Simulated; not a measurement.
# How long does PBE0 take for AlN2HF2?

AlN2HF2 (SMILES N#[N+][AlH-]([F])[F]) has 6 atoms, and is taken here as neutral and with spin multiplicity 3, which need not be its ground state. A run at the PBE0/def2-TZVPD level (206 basis functions) took 41 s, on 1 thread of an Intel Xeon at 2.5 GHz (Skylake/Cascade Lake).

Neighbour distances: Al–F 1.67 Å, Al–N 2.24 Å, N–N 1.10 Å, Al–H 1.57 Å. Single point, computed with an electronic-structure code. Settings: def2-TZVPD (206 functions); unrestricted. PBE0 took 41 s on 1 thread of an Intel Xeon at 2.5 GHz (Skylake/Cascade Lake). Result: energy −551.85976 hartree.

Another geometry was used too. Neighbour distances: Al–F 1.65 Å, Al–N 2.01 Å, N–N 1.09 Å, Al–H 1.51 Å. Single point, run with an electronic-structure code. Settings: def2-SVP (79 functions); unrestricted; no search from other starts. r²SCAN-D4 took 7.5 s on 1 thread of an Intel Xeon at 2.5 GHz (Skylake/Cascade Lake). Result: energy −551.67349 hartree.

The PBE0/def2-TZVPD run was launched with `dft run input.yaml --threads 1 --pin off --max-ram 2610MiB --events-out events.jsonl --progress --plain --runs-dir runs`.

Times are wall-clock times, each measured once on a shared host, where other jobs can slow it. The times of the program are those of a development build of December 2026. Unless noted, its times include a search for a lower state from other starts. Results belong to these settings; their convergence is not shown here.
